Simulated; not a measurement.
The cost of calculations on GaAlNH3

GaAlNH3 has 6 atoms, and is taken here as neutral and with spin multiplicity 1. A run at the r²SCAN-D4/def2-SVP level (79 basis functions) finished in 0.64 s, on 2 threads of an Intel Xeon 6975P-C (Granite Rapids). Every run below took under ten seconds.

Neighbour distances: Ga–Al 2.67 Å, Al–N 1.79 Å, N–H 1.02 Å. No bond of normal length joins GaAlNH2 and H, which come within 2.05 Å. Single points, run with an electronic-structure code. Each run used 2 threads of an Intel Xeon 6975P-C (Granite Rapids).

Method     Basis                    Energy (hartree)  HOMO–LUMO gap (eV)  Wall time  Notes
r²SCAN-D4  def2-SVP (79 functions)  −2223.38425       2.37                0.64 s     no search from other starts
HF         STO-3G (35 functions)    −2195.24557       –                   0.38 s

No cost ratio is given, since the runs differ in settings.

The r²SCAN-D4/def2-SVP run was launched with:
    dft run input.yaml --threads 2 --pin off --max-ram 4350MiB --events-out events.jsonl --progress --plain --runs-dir runs

Times are wall-clock times, each measured once on a host shared with other jobs, which makes it rough. The times of the program are those of a development build of December 2026. Unless noted, its times include a search for a lower state from other starts. The results hold for the settings shown, and need not be converged.
